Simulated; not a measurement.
# How long does CCSD(T) take for In3N2?

In3N2 has 5 atoms, and is taken here as neutral and with spin multiplicity 4, which need not be its ground state. A run at the CCSD(T)/def2-SVP level (106 basis functions) finished in 53 s, on 4 threads of an Arm Neoverse V1, building on an earlier run. Every run below took under a minute.

Neighbour distances: In–In 2.97 to 3.47 Å, N–N 1.11 Å. No bond of normal length joins In3 and N2, which come within 3.14 Å. Single points, run with an electronic-structure code. Settings: unrestricted; no search from other starts. Hardware for each run: 4 threads of an Arm Neoverse V1.

| Method | Basis | Energy (hartree) | Correlation energy (hartree) | Wall time | Notes |
| --- | --- | --- | --- | --- | --- |
| BLYP-D4 | def2-TZVP (212 functions) | −679.91280 | – | 5.5 s | core potential; started from an earlier run |
| PBE-D4 | def2-TZVP (212 functions) | −679.92612 | – | 4.7 s | core potential; started from an earlier run |
| r²SCAN-D4 | def2-TZVP (212 functions) | −680.17302 | – | 12 s | core potential; started from an earlier run |
| HF | STO-3G (91 functions) | −17155.99543 | – | 5.5 s |  |
| B3LYP-D4 | def2-TZVP (212 functions) | −680.23645 | – | 10 s | core potential; started from an earlier run |
| PBE0-D4 | def2-TZVP (212 functions) | −679.89941 | – | 11 s | core potential; started from an earlier run |
| MP2 | def2-TZVP (212 functions) | −677.84737 | −1.19124 | 11 s | 14 frozen orbitals; core potential; started from an earlier run |
| CCSD(T) | def2-SVP (106 functions) | −677.08451 | −0.57593 | 53 s | 14 frozen orbitals; core potential; started from an earlier run |

No ratio to PBE-D4/def2-TZVP is drawn for the higher levels, because of different settings or a start from an earlier run.

The CCSD(T)/def2-SVP run was launched with `dft run in.yaml --threads 4 --pin off --events-out ev --progress --plain --max-ram 4787MiB`.

Times are wall-clock times, each measured once on a host shared with other jobs, which makes it rough. The times of the program are those of a development build of December 2026. The results hold for the settings shown, and need not be converged.
